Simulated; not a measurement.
In12N12H32 at 2 levels of theory: results, times and hardware

In12N12H32 has 56 atoms, and is taken here with a charge of +1 and with spin multiplicity 2. A run at the PBE0-D4/def2-SVP level (640 basis functions) took 34 s, on one NVIDIA H100 GPU and 4 threads of an AMD EPYC 7R13 (Zen 3). Every run below took under a minute.

Neighbour distances: In–In 3.42 to 3.53 Å, In–N 2.12 to 2.28 Å, In–H 1.73 to 1.77 Å, N–H 1.03 to 1.04 Å. Single points, computed with an electronic-structure code. Settings: def2-SVP (640 functions); unrestricted; no search from other starts; density fitting; core potential. Hardware for each run: one NVIDIA H100 GPU and 4 threads of an AMD EPYC 7R13 (Zen 3).

Method   Energy (hartree)  Wall time  Notes
PBE-D4   −2956.72833       15 s       started from an earlier run
PBE0-D4  −2956.75405       34 s

No cost ratio is given, since the runs differ in settings.

The PBE0-D4 run was launched with:
    dft run in.yaml --threads 4 --pin off --events-out ev --progress --plain --max-ram 66560MiB --backend cuda --devices 0, --max-vram 37GiB

Each time is the wall time of a single run on a shared host, where other jobs can slow it. Other jobs may have used the GPU too. The times of the program are those of a development build of December 2026. Results belong to these settings; their convergence is not shown here.
